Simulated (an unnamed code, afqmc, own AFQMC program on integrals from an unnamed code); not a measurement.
# AlH3: results and run times by method

AlH3 has 4 atoms, and is taken here with a charge of +1 and with spin multiplicity 2. A run at the CCSD(T)/def2-QZVPP level (160 basis functions) finished in 6.5 s in the unnamed code, on 4 threads of an Arm Neoverse V1.

Neighbour distances: Al–H 1.56 Å. No bond of normal length joins AlH2 and H, which come within 2.04 Å. The geometry need not be a minimum. Single points, computed with the unnamed code.

| Method | Basis | Energy (hartree) | Correlation energy (hartree) | Wall time | Hardware | Notes |
| --- | --- | --- | --- | --- | --- | --- |
| LDA | aug-cc-pVDZ (54 functions) | −242.70278 | – | 1.4 s | 1 thread, Intel Xeon at 2.5 GHz | unrestricted |
| PBE | aug-cc-pVDZ (54 functions) | −243.66051 | – | 2.7 s | 1 thread, Intel Xeon at 2.5 GHz | unrestricted |
| B97M-V | aug-cc-pVDZ (54 functions) | −243.74508 | – | 8.0 s | 1 thread, Intel Xeon at 2.5 GHz | unrestricted |
| r²SCAN | aug-cc-pVDZ (54 functions) | −243.77622 | – | 4.6 s | 1 thread, Intel Xeon at 2.5 GHz | unrestricted |
| HF | aug-cc-pVDZ (54 functions) | −243.28238 | – | 1.1 s | 1 thread, Intel Xeon at 2.5 GHz | unrestricted |
| B3LYP | aug-cc-pVDZ (54 functions) | −243.83268 | – | 3.5 s | 1 thread, Intel Xeon at 2.5 GHz | unrestricted |
| PBE0 | aug-cc-pVDZ (54 functions) | −243.68760 | – | 3.0 s | 1 thread, Intel Xeon at 2.5 GHz | unrestricted |
| ωB97M-V | aug-cc-pVDZ (54 functions) | −243.77306 | – | 8.5 s | 1 thread, Intel Xeon at 2.5 GHz | unrestricted |
| B2PLYP | aug-cc-pVDZ (54 functions) | −243.68302 | – | 3.8 s | 1 thread, Intel Xeon at 2.5 GHz | 5 frozen orbitals; unrestricted |
| MP2 | aug-cc-pVDZ (54 functions) | −243.33697 | −0.05521 | 1.4 s | 1 thread, Intel Xeon 6975P-C (Granite Rapids) | 5 frozen orbitals; restricted open-shell; also forces |
| RPA@PBE | aug-cc-pVDZ (54 functions) | −243.42460 | −0.15572 | 3.4 s | 1 thread, Intel Xeon at 2.5 GHz | 5 frozen orbitals; unrestricted |
| SC-NEVPT2(3,3) | aug-cc-pVDZ (54 functions) | −243.33763 | – | 4.5 s | 1 thread, Intel Xeon at 2.5 GHz | frozen core; restricted open-shell |
| CCSD(T) | aug-cc-pVDZ (54 functions) | −243.35722 | −0.07482 | 5.5 s | 1 thread, Intel Xeon at 2.5 GHz | 5 frozen orbitals; unrestricted |
| CCSD(T) | def2-QZVPP (160 functions) | −243.38326 | −0.08668 | 6.5 s | 4 threads, Arm Neoverse V1 | 5 frozen orbitals; unrestricted |
| CCSDT | def2-SVP (33 functions) | −243.27299 | −0.07152 | 3.7 s | 1 thread, Intel Xeon at 2.5 GHz | 5 frozen orbitals; unrestricted |
| CCSDT(Q) | aug-cc-pVDZ (54 functions) | −243.35763 | −0.07523 | 35 s | 1 thread, Intel Xeon at 2.5 GHz | 5 frozen orbitals; unrestricted |
| CCSDTQ | cc-pVDZ (33 functions) | −243.35350 | −0.07247 | 8.0 s | 1 × NVIDIA H100 + 1 thread, AMD EPYC 7R13 (Zen 3) | 5 frozen orbitals; unrestricted |
| full CI | aug-cc-pVDZ (54 functions) | −243.35764 | – | 1.9 min | 1 thread, Intel Xeon at 2.5 GHz | 5 frozen orbitals; restricted open-shell |

No ratio to PBE/aug-cc-pVDZ is drawn for the higher levels, because of different hardware or settings or searches for a lower state. CCSDT(Q)/aug-cc-pVDZ lies 0.41 millihartree below CCSD(T)/aug-cc-pVDZ. A busy host probably lengthened the run of CCSD(T)/aug-cc-pVDZ.

The geometry is the same as above. Single point, computed with afqmc (an in-house AFQMC program). Settings: cc-pVDZ (33 functions); unrestricted; 5 correlated electrons; integrals made beforehand. AFQMC/HF (phaseless, with the HF trial state; statistical error 0.52 millihartree) result: energy −243.35479 hartree.

The CCSD(T)/def2-QZVPP run was launched with `dft run in.yaml --threads 4 --pin off --events-out ev --progress --plain --max-ram 9574MiB`.

Each time is the wall time of a single run on a host shared with other jobs, which makes it rough. Other jobs may have used the GPU too. The times of the unnamed code are those of a development build of December 2026. Unless noted, its times include a search for a lower state from other starts. Results belong to these settings; their convergence is not shown here.
